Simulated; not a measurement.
# How long does PBE0 take for LiBSiH4S?

LiBSiH4S (SMILES [Li][S]B[SiH3]) has 8 atoms, and is taken here as neutral and with spin multiplicity 1. A geometry optimisation at the PBE0-D4/def2-TZVP level (143 basis functions) needed 52 s, on 2 threads of an Arm Neoverse V1. Every run below took under a minute.

Neighbour distances at the start include: B–S 1.75 Å, Li–S 2.20 Å, B–Si 1.96 Å, Si–H 1.47 to 1.54 Å. Geometry optimisations, computed with an electronic-structure code.

| Method | Basis | Energy (hartree) | Dipole (D) | Wall time | Hardware | Notes |
| --- | --- | --- | --- | --- | --- | --- |
| PBE | def2-SVP (79 functions) | −721.87870 | 4.44 | 16 s | 1 thread, Arm Neoverse V2 | no search from other starts |
| B3LYP-D4 | def2-SVP (79 functions) | −722.33733 | 4.84 | 43 s | 1 thread, Arm Neoverse V1 |  |
| PBE0-D4 | def2-TZVP (143 functions) | −722.23040 | 4.87 | 52 s | 2 threads, Arm Neoverse V1 |  |

No ratio to PBE/def2-SVP is drawn for B3LYP-D4/def2-SVP or PBE0-D4/def2-TZVP, since the runs differ in hardware and settings.

The PBE0-D4/def2-TZVP run was launched with `dft run in.yaml --threads 2 --pin off --events-out ev --progress --plain --max-ram 4352MiB`.

Each time is the wall time of a single run on a host shared with other jobs, which makes it rough. The program was a development build of December 2026, and later builds may differ in speed. Unless noted, its times include a search for a lower state from other starts. The results hold for the settings shown, and need not be converged.
